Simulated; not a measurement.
# BSi2H5O2 at 4 levels of theory: results, times and hardware

BSi2H5O2 (SMILES B1O[SiH2]O[SiH2]1) has 10 atoms, and is taken here as neutral and with spin multiplicity 1. A run at the CCSD(T)/def2-SVP level (103 basis functions) took 6.9 s, on 2 threads of an Intel Xeon Platinum 8259CL (Cascade Lake).

Neighbour distances include: Si–O 1.65 to 1.71 Å, B–Si 2.05 Å, B–O 1.36 Å, Si–H 1.48 to 1.49 Å. Single points, run with an electronic-structure code. Each one ran with 2 threads of an Intel Xeon Platinum 8259CL (Cascade Lake).

| Method | Basis | Energy (hartree) | Correlation energy (hartree) | HOMO–LUMO gap (eV) | Dipole (D) | Wall time | Notes |
| --- | --- | --- | --- | --- | --- | --- | --- |
| PBE0 | def2-TZVPD (248 functions) | −757.09088 | – | 6.33 | 0.23 | 13 s | also forces |
| MP2 | def2-TZVPP (247 functions) | −756.25074 | −0.79673 | – | – | 6.9 s | 13 frozen orbitals |
| CCSD(T) | def2-SVP (103 functions) | −755.71338 | −0.69503 | – | – | 6.9 s | 13 frozen orbitals |

No ratio to PBE0/def2-TZVPD is drawn for MP2/def2-TZVPP or CCSD(T)/def2-SVP, since the runs differ in settings.

Another geometry was used too. Neighbour distances include: Si–O 1.62 to 1.68 Å, B–Si 1.99 Å, B–O 1.33 Å, Si–H 1.45 to 1.47 Å. Single point, run with an electronic-structure code. Settings: def2-SVP (103 functions); no search from other starts. r²SCAN-D4 took 2.4 s on 2 threads of an Intel Xeon Platinum 8259CL (Cascade Lake). Result: energy −756.95440 hartree, HOMO–LUMO gap 4.80 eV.

The CCSD(T)/def2-SVP run was launched with `dft run input.yaml --threads 2 --pin off --max-ram 4350MiB --events-out events.jsonl --progress --plain --runs-dir runs`.

Each time is the wall time of a single run on a shared host, where other jobs can slow it. The times of the program are those of a development build of December 2026. Unless noted, its times include a search for a lower state from other starts. Results belong to these settings; their convergence is not shown here.
